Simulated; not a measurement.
# Timings for BSiH4OBr: r²SCAN50 and RPA@PBE0

BSiH4OBr (SMILES BO[SiH2]Br) has 8 atoms, and is taken here as neutral and with spin multiplicity 3, which need not be its ground state. A run at the RPA@PBE0/cc-pVTZ level (193 basis functions) took 5.5 s, on 4 threads of an Arm Neoverse V2. Every run below took under a minute.

Neighbour distances include: Si–Br 2.21 Å, Si–O 1.65 Å, B–O 1.35 Å, Si–H 1.47 to 1.48 Å. Single point with forces, run with an electronic-structure code. Settings: 6-31G* (86 functions); unrestricted. r²SCAN50 took 15 s on 4 threads of an Arm Neoverse V2. Result: energy −2965.57536 hartree, dipole 1.66 D.

Another geometry was used too. Neighbour distances include: Si–Br 2.27 Å, Si–O 1.63 Å, B–O 1.32 Å, Si–H 1.31 to 1.59 Å. The geometry need not be a minimum. Single point, computed with an electronic-structure code. Settings: cc-pVTZ (193 functions); restricted open-shell; no search from other starts. RPA@PBE0 (16 frozen orbitals) took 5.5 s on 4 threads of an Arm Neoverse V2. Result: energy −2964.22534 hartree, correlation energy −1.03706 hartree.

The RPA@PBE0/cc-pVTZ run was launched with `dft run in.yaml --threads 4 --pin off --events-out ev --progress --plain --max-ram 10444MiB`.

Each time is the wall time of a single run on a shared host, where other jobs can slow it. The program was a development build of December 2026, and later builds may differ in speed. Unless noted, its times include a search for a lower state from other starts. The results hold for the settings shown, and need not be converged.
